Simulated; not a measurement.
# What PBE and CCSD(T) cost for C3H3B

C3H3B has 7 atoms, and is taken here as neutral and with spin multiplicity 1. A run at the CCSD(T)/def2-TZVPP level (166 basis functions) needed 19 s, on 2 threads of an Arm Neoverse V2.

Neighbour distances: C–C 1.22 to 1.44 Å, B–C 1.51 Å, C–H 1.09 Å. Single points, computed with an electronic-structure code. Settings: def2-TZVPP (166 functions). Each one ran with 2 threads of an Arm Neoverse V2.

| Method | Energy (hartree) | Correlation energy (hartree) | HOMO–LUMO gap (eV) | Wall time | Notes |
| --- | --- | --- | --- | --- | --- |
| PBE-D4 | −140.64972 | – | – | 1.1 s |  |
| r²SCAN-D4 | −140.75275 | – | – | 2.6 s |  |
| B3LYP-D4 | −140.86492 | – | – | 1.5 s |  |
| PBE0-D4 | −140.66314 | – | 3.89 | 1.5 s |  |
| ωB97M-V | −140.78819 | – | – | 4.8 s |  |
| CCSD(T) | −140.52292 | −0.59451 | – | 19 s | 4 frozen orbitals |

With matching settings and hardware, r²SCAN-D4 took about 2.2 times as long as PBE-D4, ωB97M-V about 4.2 times and CCSD(T) about 17 times.

The CCSD(T) run was launched with `dft run in.yaml --threads 2 --pin off --events-out ev --progress --plain --max-ram 4352MiB`.

Times are wall-clock times, each measured once on a host shared with other jobs, which makes it rough. The program was a development build of December 2026, and later builds may differ in speed. Unless noted, its times include a search for a lower state from other starts. The results hold for the settings shown, and need not be converged.
